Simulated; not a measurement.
# Timings for SiPNH3: HF and r²SCAN

SiPNH3 (SMILES N=[SiH][PH]) has 6 atoms, and is taken here as neutral and with spin multiplicity 2. A run at the r²SCAN-D4/def2-SVP level (65 basis functions) took 13 s, on 1 thread of an Intel Xeon at 2.5 GHz (Skylake/Cascade Lake). Every run below took under a minute.

Neighbour distances include: Si–P 2.21 Å, Si–N 1.62 Å, P–H 1.39 Å, Si–H 1.47 Å. Single points, run with an electronic-structure code. Settings: unrestricted. Each run used 1 thread of an Intel Xeon at 2.5 GHz (Skylake/Cascade Lake).
- r²SCAN-D4 (def2-SVP, 65 functions; no search from other starts): 13 s; energy −687.01205 hartree
- HF (STO-3G, 26 functions): 6.4 s; energy −677.91294 hartree

No cost ratio is given, since the runs differ in settings. ⟨S²⟩ of the unrestricted determinant reaches 1.27, against 0.75 for a pure spin state. A busy host probably lengthened the runs of r²SCAN-D4/def2-SVP and HF/STO-3G.

The r²SCAN-D4/def2-SVP run was launched with `dft run input.yaml --threads 1 --pin off --max-ram 2610MiB --events-out events.jsonl --progress --plain --runs-dir runs`.

Each time is the wall time of a single run on a host shared with other jobs, which makes it rough. The program was a development build of December 2026, and later builds may differ in speed. Unless noted, its times include a search for a lower state from other starts. Results belong to these settings; their convergence is not shown here.
